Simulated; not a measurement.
# How long does CCSD(T) take for C2H8CaSi?

C2H8CaSi has 12 atoms, and is taken here as neutral and with spin multiplicity 1. A run at the CCSD(T)/def2-SVP level (110 basis functions) took 11 s, on 2 threads of an Arm Neoverse V2. Every run below took under a minute.

Neighbour distances include: Ca–Si 3.06 Å, Ca–C 2.42 Å, Si–C 1.84 to 1.89 Å, Ca–H 2.04 to 2.45 Å. Single points, run with an electronic-structure code. Each one ran with 2 threads of an Arm Neoverse V2.

| Method | Basis | Energy (hartree) | Correlation energy (hartree) | HOMO–LUMO gap (eV) | Dipole (D) | Wall time | Notes |
| --- | --- | --- | --- | --- | --- | --- | --- |
| PBE0 | def2-TZVPD (225 functions) | −1047.71520 | – | 4.41 | 3.11 | 9.6 s | also forces |
| MP2 | def2-TZVPP (252 functions) | −1046.80876 | −0.71017 | – | – | 6.6 s | 12 frozen orbitals |
| CCSD(T) | def2-SVP (110 functions) | −1046.42583 | −0.60567 | – | – | 11 s | 12 frozen orbitals |

No ratio to PBE0/def2-TZVPD is drawn for MP2/def2-TZVPP or CCSD(T)/def2-SVP, since the runs differ in settings.

The CCSD(T)/def2-SVP run was launched with `dft run input.yaml --threads 2 --pin off --max-ram 4350MiB --events-out events.jsonl --progress --plain --runs-dir runs`.

Times are wall-clock times, each measured once on a host shared with other jobs, which makes it rough. The times of the program are those of a development build of December 2026. Unless noted, its times include a search for a lower state from other starts. The results hold for the settings shown, and need not be converged.
